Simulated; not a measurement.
# CH5GeSi at 2 levels of theory: results, times and hardware

CH5GeSi has 8 atoms, and is taken here as neutral and with spin multiplicity 2. A run at the B3LYP/def2-SVP level (89 basis functions) took 5.4 s, on 1 thread of an Arm Neoverse V2.

Neighbour distances include: Ge–Si 2.33 Å, Ge–C 1.96 Å, Si–C 1.85 Å, Ge–H 1.53 Å. Single points, run with an electronic-structure code. Settings: def2-SVP (89 functions); unrestricted. Hardware for each run: 1 thread of an Arm Neoverse V2.

| Method | Energy (hartree) | Wall time |
| --- | --- | --- |
| PBE | −2406.58292 | 4.2 s |
| B3LYP | −2407.17581 | 5.4 s |

No ratio is drawn from the two times, because of searches for a lower state.

The B3LYP run was launched with `dft run in.yaml --threads 1 --pin off --max-ram 3480MiB --events-out events.jsonl --progress --plain --runs-dir runs`.

Each time is the wall time of a single run on a host shared with other jobs, which makes it rough. The program was a development build of December 2026, and later builds may differ in speed. Unless noted, its times include a search for a lower state from other starts. The results hold for the settings shown, and need not be converged.
